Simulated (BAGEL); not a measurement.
# C3H4Si: results and run times by method

C3H4Si (SMILES C#C[C][SiH3]) has 8 atoms, and is taken here as neutral and with spin multiplicity 1. A run at the B3LYP/cc-pVDZ level (80 basis functions) needed 12 s in BAGEL, on 1 thread of an Arm Neoverse V2. Every run below took under a minute.

Neighbour distances: Si–C 1.82 Å, C–C 1.25 to 1.28 Å, Si–H 1.47 Å, C–H 1.05 Å. Single points, computed with BAGEL 1.2.2. Settings: cc-pVDZ (80 functions); density fitting with qzvpp-jkfit. Each one ran with 1 thread of an Arm Neoverse V2.

| Method | Energy (hartree) | HOMO–LUMO gap (eV) | Dipole (D) | Wall time |
| --- | --- | --- | --- | --- |
| HF | −404.67608 | 8.37 | 0.60 | 2.3 s |
| B3LYP | −406.03564 | 1.29 | 0.45 | 12 s |
| PBE0 | −405.73787 | 1.62 | 0.46 | 17 s |

No ratio to HF is drawn for B3LYP or PBE0, because of a very short run.

The B3LYP run was launched with `BAGEL_NUM_THREADS=1 BAGEL job.json > job.out`.

Times are wall-clock times, each measured once on a shared host, where other jobs can slow it. Results belong to these settings; their convergence is not shown here.
